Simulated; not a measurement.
# The cost of calculations on Ti23VO48

The system is a supercell of composition Ti23VO48 with a charge of +1 per cell. A run at the HSE06 level (72 atoms, 1×1×1 shifted k mesh) finished in 16 s, on one NVIDIA GB200 GPU and 8 threads of an Arm Neoverse V2.

Cell: 72 atoms, edges of 9.183, 9.183 and 8.817 Å, angles of 90°, 10.33 Å³ per atom. Single points with forces, populations and analysis of states, computed with an electronic-structure code. Settings: a 1×1×1 shifted k mesh; no spin polarisation; symmetry off.

| Method | Basis | Gap (eV) | Largest force (eV/Å) | Wall time | Hardware |
| --- | --- | --- | --- | --- | --- |
| PBE | PAW, 420 eV | 1.86 | 0.160 | 18 s | 1 × NVIDIA H100 + 4 threads, AMD EPYC 7R13 (Zen 3) |
| r²SCAN | PAW, 500 eV | 2.10 | 0.148 | 19 s | 1 × NVIDIA H100 + 4 threads, AMD EPYC 7R13 (Zen 3) |
| HSE06 | PAW, 420 eV | 3.22 | 0.638 | 16 s | 1 × NVIDIA GB200 + 8 threads, Arm Neoverse V2 |

No ratio to PBE is drawn for r²SCAN or HSE06, since the runs differ in hardware or settings. The gap is 1.36 eV wider with HSE06 than with PBE.

The HSE06 run was launched with `dft run in.yaml --threads 8 --pin off --max-ram 118750MiB --runs-dir r --events-out ev --progress --plain --backend cuda --devices 0, --max-vram 170GiB`.

Times are wall-clock times, each measured once on a host shared with other jobs, which makes it rough. Other jobs may have used the GPU too. The times of the program are those of a development build of December 2026. Gaps lie between the cell's highest filled and lowest empty level on the k mesh. The 1×1×1 mesh is coarse, and a denser one would cost more. The results hold for the settings shown, and need not be converged.
